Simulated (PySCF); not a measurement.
# The cost of calculations on C5H9Cl

C5H9Cl (SMILES CC1CC1(C)Cl) has 15 atoms, and is taken here as neutral and with spin multiplicity 1. An NMR calculation at the PBE0/pcSseg-1 level (154 basis functions) finished in 17 s in PySCF, on 1 thread of an Arm Neoverse V2. Every run below took under a minute.

Neighbour distances: C–Cl 1.78 Å, C–C 1.50 to 1.51 Å, C–H 1.08 to 1.09 Å. NMR calculation with field gradients and fields on a grid, run with PySCF 2.14.0 (with in-house routines). Settings: pcSseg-1 (154 functions); density fitting. PBE0 took 17 s on 1 thread of an Arm Neoverse V2. Result: mean C shielding 158.7 ppm, mean H shielding 30.53 ppm, HOMO–LUMO gap 8.38 eV.

Another geometry was used too. Neighbour distances: C–Cl 1.77 Å, C–C 1.50 to 1.51 Å, C–H 1.08 to 1.09 Å. NMR calculation, run with PySCF 2.14.0 (with in-house routines). Settings: pcSseg-1 (154 functions); density fitting. PBE took 18 s on 1 thread of an Arm Neoverse V2. Result: mean C shielding 152.4 ppm, mean H shielding 30.36 ppm, HOMO–LUMO gap 6.04 eV.

Each time is the wall time of a single run on a shared host, where other jobs can slow it. The results hold for the settings shown, and need not be converged.
